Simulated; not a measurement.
# The cost of calculations on CsF2

CsF2 has 3 atoms, and is taken here with a charge of −1 and with spin multiplicity 3, which need not be its ground state. A run at the CCSD(T)/def2-TZVPPD level (119 basis functions) took 32 s, on 4 threads of an Intel Xeon at 2.5 GHz, building on an earlier run. Every run below took under a minute.

Neighbour distances: Cs–F 2.43 Å. Single points, computed with an electronic-structure code. Settings: unrestricted; core potential; started from an earlier run. Each one ran with 4 threads of an Intel Xeon at 2.5 GHz.

| Method | Basis | Energy (hartree) | Correlation energy (hartree) | Wall time | Notes |
| --- | --- | --- | --- | --- | --- |
| PBE-D4 | def2-TZVPD (112 functions) | −219.75495 | – | 6.0 s | no search from other starts |
| revPBE-D4 | def2-TZVPD (112 functions) | −219.89921 | – | 4.7 s | no search from other starts |
| r²SCAN-D4 | def2-TZVPD (112 functions) | −219.84951 | – | 7.5 s | no search from other starts |
| HF | def2-TZVPD (112 functions) | −218.77116 | – | 5.5 s | no search from other starts |
| BHLYP-D4 | def2-TZVPD (112 functions) | −219.75574 | – | 9.5 s | no search from other starts |
| HSE06-D4 | def2-TZVPD (112 functions) | −219.71053 | – | 6.0 s | no search from other starts |
| PBE0-D4 | def2-TZVPD (112 functions) | −219.71863 | – | 38 s |  |
| B2PLYP | def2-TZVPD (112 functions) | −219.71868 | – | 10 s | 2 frozen orbitals; no search from other starts |
| MP2 | def2-TZVPD (112 functions) | −219.37104 | −0.59986 | 4.8 s | 2 frozen orbitals; no search from other starts |
| RPA@PBE | def2-TZVPD (112 functions) | −219.72373 | −1.03010 | 8.1 s | 2 frozen orbitals; no search from other starts |
| CCSD(T) | def2-TZVPPD (119 functions) | −219.46079 | −0.68815 | 32 s | 2 frozen orbitals; no search from other starts |

No ratio to PBE-D4/def2-TZVPD is drawn for the higher levels, because of different settings or a start from an earlier run. The highest filled level lies above zero in at least one run, where the extra charge is then held only by the finite basis. The T1 diagnostic reaches 0.052, so coupled cluster is less dependable here than usual.

The CCSD(T)/def2-TZVPPD run was launched with `dft run in.yaml --threads 4 --pin off --events-out ev --progress --plain --max-ram 3916MiB`.

Each time is the wall time of a single run on a host shared with other jobs, which makes it rough. The program was a development build of December 2026, and later builds may differ in speed. Unless noted, its times include a search for a lower state from other starts. The results hold for the settings shown, and need not be converged.
